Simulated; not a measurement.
PtBr2 at 9 levels of theory: results, times and hardware

PtBr2 has 3 atoms, and is taken here as neutral and with spin multiplicity 5, which need not be its ground state. A run at the RPA@PBE/def2-TZVP level (136 basis functions) took 6.0 s, on 4 threads of an Arm Neoverse V1, building on an earlier run. Every run below took under a minute.

Neighbour distances: Pt–Br 2.46 Å. Single points, run with an electronic-structure code. Settings: def2-TZVP (136 functions); unrestricted; no search from other starts; core potential; started from an earlier run. Each one ran with 4 threads of an Arm Neoverse V1.

Method     Energy (hartree)  Correlation energy (hartree)  Wall time  Notes
PBE-D4     −5266.87795       –                             5.5 s
revPBE-D4  −5267.25355       –                             6.0 s
r²SCAN-D4  −5267.62355       –                             20 s
B3LYP-D4   −5267.68884       –                             13 s
PBE0-D4    −5266.97992       –                             11 s
ωB97M-V    −5267.18243       –                             39 s
PBE-QIDH   −5266.15596       –                             29 s       18 frozen orbitals
MP2        −5264.12559       −0.92090                      19 s       18 frozen orbitals
RPA@PBE    −5264.50132       −1.40859                      6.0 s      18 frozen orbitals

No ratio to PBE-D4 is drawn for the higher levels, because of a start from an earlier run.

The RPA@PBE run was launched with:
    dft run in.yaml --threads 4 --pin off --events-out ev --progress --plain --max-ram 3916MiB

Times are wall-clock times, each measured once on a host shared with other jobs, which makes it rough. The times of the program are those of a development build of December 2026. The results hold for the settings shown, and need not be converged.
